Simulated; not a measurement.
# AlSi2H5: results and run times by method

AlSi2H5 has 8 atoms, and is taken here as neutral and with spin multiplicity 1. A run at the r²SCAN-D4/def2-SVP level (79 basis functions) took 3.9 s, on 1 thread of an Intel Xeon at 2.5 GHz (Skylake/Cascade Lake). Every run below took under ten seconds.

Neighbour distances: Si–Si 2.29 Å, Al–Si 2.44 Å, Si–H 1.49 Å, Al–H 1.57 to 1.58 Å. No bond of normal length joins AlSi2H4 and H, which come within 1.96 Å. Single points, run with an electronic-structure code. Each run used 1 thread of an Intel Xeon at 2.5 GHz (Skylake/Cascade Lake).

| Method | Basis | Energy (hartree) | Wall time | Notes |
| --- | --- | --- | --- | --- |
| r²SCAN-D4 | def2-SVP (79 functions) | −823.92873 | 3.9 s | no search from other starts |
| HF | STO-3G (32 functions) | −812.88988 | 0.59 s |  |

No ratio is drawn from the two times, since the runs differ in settings.

The r²SCAN-D4/def2-SVP run was launched with `dft run input.yaml --threads 1 --pin off --max-ram 2610MiB --events-out events.jsonl --progress --plain --runs-dir runs`.

Times are wall-clock times, each measured once on a shared host, where other jobs can slow it. The times of the program are those of a development build of December 2026. Unless noted, its times include a search for a lower state from other starts. Results belong to these settings; their convergence is not shown here.
